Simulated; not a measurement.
# What HF and r²SCAN cost for C2NSi

C2NSi (SMILES [C+]#CN=[Si]) has 4 atoms, and is taken here with a charge of +1 and with spin multiplicity 1. A run at the r²SCAN-D4/def2-SVP level (60 basis functions) finished in 0.87 s, on 2 threads of an Arm Neoverse V1.

Neighbour distances: Si–N 1.64 Å, C–N 1.26 Å, C–C 1.24 Å. Single points, computed with an electronic-structure code. Each run used 2 threads of an Arm Neoverse V1.

| Method | Basis | Energy (hartree) | Wall time | Notes |
| --- | --- | --- | --- | --- |
| r²SCAN-D4 | def2-SVP (60 functions) | −419.59592 | 0.87 s | no search from other starts |
| HF | STO-3G (24 functions) | −413.68524 | 0.14 s |  |

No ratio is drawn from the two times, since the runs differ in settings.

The r²SCAN-D4/def2-SVP run was launched with `dft run input.yaml --threads 2 --pin off --max-ram 4350MiB --events-out events.jsonl --progress --plain --runs-dir runs`.

Times are wall-clock times, each measured once on a host shared with other jobs, which makes it rough. The times of the program are those of a development build of December 2026. Unless noted, its times include a search for a lower state from other starts. The results hold for the settings shown, and need not be converged.
